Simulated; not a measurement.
# The cost of calculations on C2H7NSi

C2H7NSi (SMILES C#C.N[SiH3]) has 11 atoms, and is taken here as neutral and with spin multiplicity 1. A run at the CCSD(T)/def2-TZVPPD level (278 basis functions) needed 85 s, on 4 threads of an Intel Xeon Platinum 8375C (Ice Lake).

Neighbour distances include: Si–N 1.72 Å, C–C 1.20 Å, Si–H 1.49 Å, N–H 1.01 Å. No bond of normal length joins C2H2 and SiNH5, which come within 2.69 Å. Single points, run with an electronic-structure code. Each one ran with 4 threads of an Intel Xeon Platinum 8375C (Ice Lake).

| Method | Basis | Energy (hartree) | Correlation energy (hartree) | HOMO–LUMO gap (eV) | Wall time | Notes |
| --- | --- | --- | --- | --- | --- | --- |
| BLYP-D4 | def2-TZVPPD (278 functions) | −424.62030 | – | – | 2.0 s |  |
| PBE-D4 | def2-TZVPPD (278 functions) | −424.33346 | – | – | 1.9 s |  |
| B97M-V | def2-TZVPPD (278 functions) | −424.58131 | – | – | 6.0 s |  |
| r²SCAN-D4 | def2-TZVPPD (278 functions) | −424.55268 | – | – | 3.1 s |  |
| HF | STO-3G (31 functions) | −418.09943 | – | – | 0.15 s |  |
| HSE06-D4 | def2-TZVPPD (278 functions) | −424.35983 | – | – | 3.1 s |  |
| PBE0-D4 | def2-TZVPPD (278 functions) | −424.37493 | – | 7.49 | 2.7 s |  |
| ωB97M-V | def2-TZVPPD (278 functions) | −424.57482 | – | – | 6.5 s |  |
| B2PLYP | def2-TZVPPD (278 functions) | −424.43035 | – | – | 6.5 s | 8 frozen orbitals |
| MP2 | def2-QZVPPD (496 functions) | −423.92879 | −0.71047 | – | 20 s | 8 frozen orbitals |
| CCSD(T) | def2-TZVPPD (278 functions) | −423.94240 | −0.73924 | – | 85 s | 8 frozen orbitals |

At the same numerical settings on the same kind of machine, ωB97M-V/def2-TZVPPD took about 3.5 times as long as PBE-D4/def2-TZVPPD, B2PLYP/def2-TZVPPD about 3.5 times and CCSD(T)/def2-TZVPPD about 46 times. No ratio to PBE-D4/def2-TZVPPD is drawn for MP2/def2-QZVPPD, since the runs differ in settings.

The CCSD(T)/def2-TZVPPD run was launched with `dft run in.yaml --threads 4 --pin off --events-out ev --progress --plain --max-ram 9574MiB`.

Times are wall-clock times, each measured once on a host shared with other jobs, which makes it rough. The program was a development build of December 2026, and later builds may differ in speed. Unless noted, its times include a search for a lower state from other starts. The results hold for the settings shown, and need not be converged.
